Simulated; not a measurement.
# CdCl2 at 11 levels of theory: results, times and hardware

CdCl2 has 3 atoms, and is taken here as neutral and with spin multiplicity 3, which need not be its ground state. A run at the CCSD(T)/def2-TZVPP level (140 basis functions) needed 15 s, on 4 threads of an Arm Neoverse V2, building on an earlier run.

Neighbour distances: Cd–Cl 2.56 Å. Single points, computed with an electronic-structure code. Settings: unrestricted; no search from other starts. Hardware for each run: 4 threads of an Arm Neoverse V2.

| Method | Basis | Energy (hartree) | Correlation energy (hartree) | Wall time | Notes |
| --- | --- | --- | --- | --- | --- |
| BLYP-D4 | def2-TZVP (114 functions) | −1088.15063 | – | 1.4 s | core potential; started from an earlier run |
| PBE-D4 | def2-TZVP (114 functions) | −1087.81554 | – | 1.4 s | core potential; started from an earlier run |
| r²SCAN-D4 | def2-TZVP (114 functions) | −1088.18220 | – | 3.0 s | core potential; started from an earlier run |
| HF | STO-3G (45 functions) | −6320.77613 | – | 0.30 s |  |
| HSE06-D4 | def2-TZVP (114 functions) | −1087.85699 | – | 1.9 s | core potential; started from an earlier run |
| LC-ωPBE | def2-TZVP (114 functions) | −1087.93587 | – | 1.8 s | core potential; started from an earlier run |
| r²SCANh-D4 | def2-TZVP (114 functions) | −1088.16290 | – | 3.4 s | core potential; started from an earlier run |
| B2PLYP | def2-TZVP (114 functions) | −1087.77106 | – | 2.4 s | 10 frozen orbitals; core potential; started from an earlier run |
| MP2 | def2-TZVP (114 functions) | −1086.73817 | −0.84800 | 1.2 s | 10 frozen orbitals; core potential; started from an earlier run |
| RPA@PBE | def2-TZVP (114 functions) | −1087.09386 | −1.25810 | 2.0 s | 10 frozen orbitals; core potential; started from an earlier run |
| CCSD(T) | def2-TZVPP (140 functions) | −1086.99165 | −1.10059 | 15 s | 10 frozen orbitals; core potential; started from an earlier run |

No ratio to PBE-D4/def2-TZVP is drawn for the higher levels, because of different settings or a start from an earlier run.

The CCSD(T)/def2-TZVPP run was launched with `dft run in.yaml --threads 4 --pin off --events-out ev --progress --plain --max-ram 3916MiB`.

Each time is the wall time of a single run on a host shared with other jobs, which makes it rough. The times of the program are those of a development build of December 2026. Results belong to these settings; their convergence is not shown here.
